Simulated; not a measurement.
# What PBEsol and HSE06 cost for InN

The system is a periodic cell of composition InN. A run at the HSE06 level (96 atoms, 1×1×1 k mesh) took 3.1 min, on one NVIDIA H100 GPU and 2 threads of an AMD EPYC 7R13 (Zen 3). Every run below took under five minutes.

Cell: 96 atoms, space group P6_3mc, edges of 10.611, 12.252 and 11.428 Å, angles of 90°, 15.48 Å³ per atom. Single points with forces, populations and analysis of states, run with an electronic-structure code. Settings: a 1×1×1 k mesh; no spin polarisation. Each one ran with one NVIDIA H100 GPU and 2 threads of an AMD EPYC 7R13 (Zen 3).

| Method | Basis | Gap (eV) | Largest force (eV/Å) | Wall time | Notes |
| --- | --- | --- | --- | --- | --- |
| PBEsol | PAW, 420 eV | none | 0.042 | 8.4 s | also stress |
| r²SCAN | PAW, 500 eV | 0.06 | 0.025 | 24 s |  |
| HSE06 | PAW, 420 eV | 0.75 | 0.021 | 3.1 min |  |

No ratio to PBEsol is drawn for r²SCAN or HSE06, since the runs differ in settings. HSE06 gives a gap of 0.75 eV where PBEsol gives none.

The HSE06 run was launched with `dft run in.yaml --threads 2 --pin off --max-ram 20900MiB --runs-dir r --events-out ev --progress --plain --backend cuda --devices 0, --max-vram 18GiB`.

Each time is the wall time of a single run on a host shared with other jobs, which makes it rough. Other jobs may have used the GPU too. The program was a development build of December 2026, and later builds may differ in speed. Gaps are read on the k mesh, which can miss the band edges. The 1×1×1 mesh is coarse, and a denser one would cost more. The results hold for the settings shown, and need not be converged.
